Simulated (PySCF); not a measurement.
Timings for C6H6F4: KT2 and PBE0

C6H6F4 (SMILES C=C(C=CF)CC(F)(F)F) has 16 atoms, and is taken here as neutral and with spin multiplicity 1. A TDDFT calculation at the PBE0/def2-SVPD level (260 basis functions) needed 1.7 min in PySCF, on 1 thread of an Arm Neoverse N1. Every run below took under five minutes.

Neighbour distances: C–F 1.34 Å, C–C 1.33 to 1.52 Å, C–H 1.08 to 1.09 Å. TDDFT calculations with polarisability, run with PySCF 2.14.0 (with in-house routines). Settings: density fitting. Each one ran with 1 thread of an Arm Neoverse N1.

Method  Basis                      Lowest singlet excitation (eV)  HOMO–LUMO gap (eV)  Wall time  Notes
KT2     cc-pVDZ (170 functions)    5.31                            3.95                42 s       3 singlets and 5 triplets; continuum solvent, benzene
PBE0    def2-SVPD (260 functions)  5.69                            5.84                1.7 min    6 singlets and 2 triplets

No cost ratio is given, since the runs differ in settings.

Each time is the wall time of a single run on a host shared with other jobs, which makes it rough. Results belong to these settings; their convergence is not shown here.
